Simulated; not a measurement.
# C5H4BrNO at 3 levels of theory: results, times and hardware

C5H4BrNO (SMILES C=Cc1ocnc1Br) has 12 atoms, and is taken here as neutral and with spin multiplicity 1. A run at the CCSD(T)/def2-SVP level (150 basis functions) finished in 2.3 min, on 2 threads of an Intel Xeon at 2.5 GHz (Skylake/Cascade Lake). Every run below took under five minutes.

Neighbour distances include: C–Br 1.87 Å, C–O 1.36 to 1.38 Å, C–N 1.31 to 1.37 Å, C–C 1.35 to 1.44 Å. Single points, computed with an electronic-structure code. Each one ran with 2 threads of an Intel Xeon at 2.5 GHz (Skylake/Cascade Lake).

| Method | Basis | Energy (hartree) | Correlation energy (hartree) | Wall time | Notes |
| --- | --- | --- | --- | --- | --- |
| MP2 | def2-TZVPP (321 functions) | −2894.95733 | −1.49207 | 48 s | 16 frozen orbitals |
| CCSD(T) | def2-SVP (150 functions) | −2894.08715 | −1.30443 | 2.3 min | 16 frozen orbitals |

No cost ratio is given, since the runs differ in settings.

Another geometry was used too. Neighbour distances include: C–Br 1.86 Å, C–O 1.33 to 1.36 Å, C–N 1.29 to 1.36 Å, C–C 1.33 to 1.44 Å. Single point, run with an electronic-structure code. Settings: def2-SVP (150 functions); no search from other starts. r²SCAN-D4 took 7.5 s on 2 threads of an Intel Xeon at 2.5 GHz (Skylake/Cascade Lake). Result: energy −2896.29417 hartree, HOMO–LUMO gap 3.73 eV.

The CCSD(T)/def2-SVP run was launched with `dft run input.yaml --threads 2 --pin off --max-ram 5220MiB --events-out events.jsonl --progress --plain --runs-dir runs`.

Times are wall-clock times, each measured once on a shared host, where other jobs can slow it. The times of the program are those of a development build of December 2026. Unless noted, its times include a search for a lower state from other starts. Results belong to these settings; their convergence is not shown here.
